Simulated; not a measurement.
# Ge2SiH8: results and run times by method

Ge2SiH8 has 11 atoms, and is taken here with a charge of +1 and with spin multiplicity 2. A run at the PBE0-D4/def2-TZVP level (181 basis functions) took 7.0 s, on 4 threads of an Arm Neoverse V1, building on an earlier run. Every run below took under a minute.

Neighbour distances: Ge–Ge 2.44 Å, Ge–Si 2.39 Å, Ge–H 1.55 to 1.56 Å, Si–H 1.51 Å. Single points, run with an electronic-structure code. Settings: def2-TZVP (181 functions); unrestricted; no search from other starts; started from an earlier run. Each run used 4 threads of an Arm Neoverse V1.

| Method | Energy (hartree) | Wall time |
| --- | --- | --- |
| PBE-D4 | −4447.17078 | 3.8 s |
| r²SCAN-D4 | −4447.91272 | 11 s |
| PBE0-D4 | −4447.31130 | 7.0 s |

No ratio to PBE-D4 is drawn for r²SCAN-D4 or PBE0-D4, because of a start from an earlier run.

The PBE0-D4 run was launched with `dft run in.yaml --threads 4 --pin off --events-out ev --progress --plain --max-ram 3916MiB`.

Times are wall-clock times, each measured once on a shared host, where other jobs can slow it. The program was a development build of December 2026, and later builds may differ in speed. Results belong to these settings; their convergence is not shown here.
